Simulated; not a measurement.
# How long does CCSD(T) take for C3H8B2S?

C3H8B2S (SMILES BSC=CBC) has 14 atoms, and is taken here as neutral and with spin multiplicity 1. A run at the CCSD(T)/def2-TZVPP level (309 basis functions) finished in 11 min, on 4 threads of an AMD EPYC 7B13 (Zen 3).

Neighbour distances include: C–S 1.75 Å, B–S 1.76 Å, C–C 1.34 Å, B–C 1.54 to 1.56 Å. Single points, run with an electronic-structure code. Each run used 4 threads of an AMD EPYC 7B13 (Zen 3).

| Method | Basis | Energy (hartree) | Correlation energy (hartree) | HOMO–LUMO gap (eV) | Dipole (D) | Wall time | Notes |
| --- | --- | --- | --- | --- | --- | --- | --- |
| PBE-D4 | def2-TZVPP (309 functions) | −566.67030 | – | 3.49 | 0.59 | 3.1 s | also forces |
| r²SCAN-D4 | def2-TZVPP (309 functions) | −566.95195 | – | 3.88 | 0.72 | 5.0 s | also forces |
| PBE0-D4 | def2-TZVPP (309 functions) | −566.73400 | – | 5.33 | – | 3.6 s |  |
| ωB97M-V | def2-TZVPP (309 functions) | −566.96944 | – | 9.31 | 0.73 | 12 s | also forces |
| ωB97X-V | def2-TZVPP (309 functions) | −566.97966 | – | 9.57 | – | 8.0 s |  |
| B2PLYP | def2-TZVPP (309 functions) | −566.79386 | – | – | – | 7.0 s | 10 frozen orbitals |
| MP2 | def2-QZVPP (595 functions) | −566.17882 | −0.93087 | – | – | 38 s | 10 frozen orbitals |
| CCSD(T) | def2-TZVPP (309 functions) | −566.20717 | −0.97796 | – | – | 11 min | 10 frozen orbitals |

At the same numerical settings on the same kind of machine, r²SCAN-D4/def2-TZVPP took about 1.6 times as long as PBE-D4/def2-TZVPP, and ωB97M-V/def2-TZVPP about 3.8 times. No ratio to PBE-D4/def2-TZVPP is drawn for the other higher levels, since the runs differ in settings.

The CCSD(T)/def2-TZVPP run was launched with `dft run in.yaml --threads 4 --pin off --events-out ev --progress --plain --max-ram 10444MiB`.

Times are wall-clock times, each measured once on a shared host, where other jobs can slow it. The times of the program are those of a development build of December 2026. Unless noted, its times include a search for a lower state from other starts. Results belong to these settings; their convergence is not shown here.
